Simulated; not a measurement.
# Rb3Cr3N at 2 levels of theory: results, times and hardware

The system is a crystal of composition Rb3Cr3N. A run at the r²SCAN level (7 atoms, 12×12×4 k mesh) finished in 92 s, on 1 thread of an Intel Xeon Platinum 8259CL (Cascade Lake).

Cell: 7 atoms, space group P6/mmm, edges of 4.351, 4.351 and 15.409 Å, angles of 90°, 90° and 120°, 36.09 Å³ per atom. Single points with forces and stress, run with an electronic-structure code. Settings: no spin polarisation. Each one ran with 1 thread of an Intel Xeon Platinum 8259CL (Cascade Lake).
- PBE (plane waves to 420 eV with PAW; 6×6×2 mesh): 13 s; no gap, pressure 0.0 GPa, largest force 0.025 eV/Å
- r²SCAN (plane waves to 500 eV with PAW; 12×12×4 mesh): 92 s; no gap, pressure −1.0 GPa, largest force 0.046 eV/Å

No cost ratio is given, since the runs differ in settings.

The r²SCAN run was launched with `dft run input.yaml --threads 1 --pin off --max-ram 2560MiB --backend cpu --events-out ev --progress --plain --runs-dir out`.

Each time is the wall time of a single run on a shared host, where other jobs can slow it. The program was a development build of December 2026, and later builds may differ in speed. The results hold for the settings shown, and need not be converged.
